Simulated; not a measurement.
# Timings for SO3: HF and r²SCAN

SO3 (SMILES O=[S+]O[O-]) has 4 atoms, and is taken here as neutral and with spin multiplicity 1. A run at the r²SCAN-D4/def2-SVP level (60 basis functions) finished in 1.3 s, on 1 thread of an Arm Neoverse V2.

Neighbour distances: S–O 1.43 to 1.56 Å, O–O 1.31 Å. Single points, run with an electronic-structure code. Each run used 1 thread of an Arm Neoverse V2.

| Method | Basis | Energy (hartree) | Wall time | Notes |
| --- | --- | --- | --- | --- |
| r²SCAN-D4 | def2-SVP (60 functions) | −623.22916 | 1.3 s | no search from other starts |
| HF | STO-3G (24 functions) | −614.35737 | 0.10 s |  |

No cost ratio is given, since the runs differ in settings.

The r²SCAN-D4/def2-SVP run was launched with `dft run input.yaml --threads 1 --pin off --max-ram 2610MiB --events-out events.jsonl --progress --plain --runs-dir runs`.

Each time is the wall time of a single run on a shared host, where other jobs can slow it. The program was a development build of December 2026, and later builds may differ in speed. Unless noted, its times include a search for a lower state from other starts. Results belong to these settings; their convergence is not shown here.
